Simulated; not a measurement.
# What PBE and r²SCAN cost for CH7BClNSi

CH7BClNSi (SMILES NCB[SiH2]Cl) has 12 atoms, and is taken here as neutral and with spin multiplicity 1. A geometry optimisation at the r²SCAN/def2-SVP level (113 basis functions) finished in 3.5 min, on 2 threads of an Intel Xeon Platinum 8175M (Skylake). Every run below took under five minutes.

Neighbour distances at the start include: Si–Cl 2.08 Å, B–Si 1.95 Å, C–N 1.44 Å, B–C 1.57 Å. Geometry optimisations, computed with an electronic-structure code.

| Method | Basis | Energy (hartree) | Dipole (D) | Wall time | Hardware | Notes |
| --- | --- | --- | --- | --- | --- | --- |
| PBE-D4 | def2-SVP (113 functions) | −870.82907 | 3.66 | 36 s | 4 threads, Arm Neoverse V1 |  |
| revPBE | STO-3G (40 functions) | −861.62892 | 2.68 | 54 s | 1 thread, Arm Neoverse V1 | no search from other starts |
| r²SCAN | def2-SVP (113 functions) | −871.18735 | 5.58 | 3.5 min | 2 threads, Intel Xeon Platinum 8175M (Skylake) |  |

No ratio to PBE-D4/def2-SVP is drawn for r²SCAN/def2-SVP, since the runs differ in hardware and settings.

The r²SCAN/def2-SVP run was launched with `dft run input.yaml --threads 2 --pin off --max-ram 3072MiB --backend cpu --events-out ev --progress --plain --runs-dir out`.

Times are wall-clock times, each measured once on a host shared with other jobs, which makes it rough. The times of the program are those of a development build of December 2026. Unless noted, its times include a search for a lower state from other starts. The results hold for the settings shown, and need not be converged.
